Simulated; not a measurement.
# How long does PBE0 take for Li2H4?

Li2H4 has 6 atoms, and is taken here as neutral and with spin multiplicity 3, which need not be its ground state. A run at the PBE0-D4/def2-TZVPD level (70 basis functions) finished in 0.50 s, on 4 threads of an Arm Neoverse V2. Every run below took under ten seconds.

Neighbour distances: Li–H 1.67 to 1.86 Å. Single points, run with an electronic-structure code. Settings: def2-TZVPD (70 functions); unrestricted; no search from other starts. Each run used 4 threads of an Arm Neoverse V2.

| Method | Energy (hartree) | Wall time | Notes |
| --- | --- | --- | --- |
| PBE-D4 | −17.18451 | 0.45 s | started from an earlier run |
| r²SCAN-D4 | −17.22359 | 0.95 s | started from an earlier run |
| PBE0-D4 | −17.17989 | 0.50 s |  |

No ratio to PBE-D4 is drawn for r²SCAN-D4 or PBE0-D4, because of different settings or a start from an earlier run.

The PBE0-D4 run was launched with `dft run in.yaml --threads 4 --pin off --events-out ev --progress --plain --max-ram 3916MiB`.

Times are wall-clock times, each measured once on a shared host, where other jobs can slow it. The times of the program are those of a development build of December 2026. The results hold for the settings shown, and need not be converged.
